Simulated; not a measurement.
# The cost of calculations on HfH3

The system is a crystal of composition HfH3. A relaxation of cell and atoms at the r²SCAN level (4 atoms, 6×6×6 k mesh) needed 14 s, on 1 thread of an Arm Neoverse N1. Every run below took under a minute.

Starting cell: 4 atoms, space group Fm-3m, edges of 3.541 Å, angles of 60°, 7.85 Å³ per atom. Relaxations of cell and atoms, computed with an electronic-structure code. Settings: a 6×6×6 k mesh; no spin polarisation.
- PBE (plane waves to 420 eV with PAW): 3.3 s on 1 thread of an Arm Neoverse V2; relaxed volume 6.84 Å³/atom, no gap
- r²SCAN (plane waves to 500 eV with PAW): 14 s on 1 thread of an Arm Neoverse N1; relaxed volume 6.72 Å³/atom, no gap

No ratio is drawn from the two times, since the runs differ in hardware and settings.

The r²SCAN run was launched with `dft run input.yaml --threads 1 --pin off --max-ram 3072MiB --backend cpu --events-out ev --progress --plain --runs-dir out`.

Times are wall-clock times, each measured once on a shared host, where other jobs can slow it. The program was a development build of December 2026, and later builds may differ in speed. Results belong to these settings; their convergence is not shown here.
